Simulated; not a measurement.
# How long does PBE0 take for WN2H4S2?

WN2H4S2 has 9 atoms, and is taken here with a charge of +1 and with spin multiplicity 2. A run at the PBE0-D4/def2-TZVP level (200 basis functions) took 13 s, on 4 threads of an Arm Neoverse V2, building on an earlier run. Every run below took under a minute.

Neighbour distances: W–S 2.16 Å, W–N 1.95 Å, N–H 1.02 Å. Single points, computed with an electronic-structure code. Settings: def2-TZVP (200 functions); unrestricted; no search from other starts; core potential; started from an earlier run. Each run used 4 threads of an Arm Neoverse V2.
- PBE-D4: 5.5 s; energy −974.92707 hartree
- r²SCAN-D4: 24 s; energy −975.26078 hartree
- PBE0-D4: 13 s; energy −974.90969 hartree

No ratio to PBE-D4 is drawn for r²SCAN-D4 or PBE0-D4, because of a start from an earlier run.

The PBE0-D4 run was launched with `dft run in.yaml --threads 4 --pin off --events-out ev --progress --plain --max-ram 3916MiB`.

Each time is the wall time of a single run on a host shared with other jobs, which makes it rough. The program was a development build of December 2026, and later builds may differ in speed. The results hold for the settings shown, and need not be converged.
